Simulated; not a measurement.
# Timings for C2H8Ge2: HF and r²SCAN

C2H8Ge2 (SMILES C[CH2][GeH]=[GeH2]) has 12 atoms, and is taken here as neutral and with spin multiplicity 1. A run at the r²SCAN-D4/def2-SVP level (132 basis functions) finished in 1.4 s, on 2 threads of an Intel Xeon 6975P-C (Granite Rapids).

Neighbour distances include: Ge–Ge 2.83 Å, Ge–C 2.06 Å, C–C 1.53 Å, Ge–H 1.62 to 1.66 Å. Single points, run with an electronic-structure code. Hardware for each run: 2 threads of an Intel Xeon 6975P-C (Granite Rapids).

| Method | Basis | Energy (hartree) | Wall time | Notes |
| --- | --- | --- | --- | --- |
| r²SCAN-D4 | def2-SVP (132 functions) | −4234.28073 | 1.4 s | no search from other starts |
| HF | STO-3G (54 functions) | −4182.79814 | 0.26 s |  |

No ratio is drawn from the two times, since the runs differ in settings.

The r²SCAN-D4/def2-SVP run was launched with `dft run input.yaml --threads 2 --pin off --max-ram 4350MiB --events-out events.jsonl --progress --plain --runs-dir runs`.

Each time is the wall time of a single run on a host shared with other jobs, which makes it rough. The times of the program are those of a development build of December 2026. Unless noted, its times include a search for a lower state from other starts. The results hold for the settings shown, and need not be converged.
